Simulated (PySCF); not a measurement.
# The cost of calculations on C5H11BF2

C5H11BF2 (SMILES CCC(CC)B(F)F) has 19 atoms, and is taken here as neutral and with spin multiplicity 1. An NMR calculation at the HSE06/pcSseg-1 level (191 basis functions) finished in 62 s in PySCF, on 1 thread of an Arm Neoverse V2. Every run below took under five minutes.

Neighbour distances: B–F 1.32 Å, C–C 1.52 to 1.54 Å, B–C 1.59 Å, C–H 1.09 Å. NMR calculations with field gradients, run with PySCF 2.14.0 (with in-house routines). Settings: density fitting. Each run used 1 thread of an Arm Neoverse V2.
- CAM-B3LYP (6-31G*, 134 functions; continuum solvent, dichloromethane): 20 s; mean C shielding 171.0 ppm, mean H shielding 31.14 ppm, HOMO–LUMO gap 11.95 eV
- HSE06 (pcSseg-1, 191 functions): 62 s; mean C shielding 159.1 ppm, mean H shielding 30.53 ppm, HOMO–LUMO gap 8.46 eV
- PBE0 (pcSseg-1, 191 functions; also fields on a grid): 29 s; mean C shielding 160.0 ppm, mean H shielding 30.53 ppm, HOMO–LUMO gap 9.25 eV

No ratio to CAM-B3LYP/6-31G* is drawn for HSE06/pcSseg-1 or PBE0/pcSseg-1, since the runs differ in settings.

Times are wall-clock times, each measured once on a shared host, where other jobs can slow it. Results belong to these settings; their convergence is not shown here.
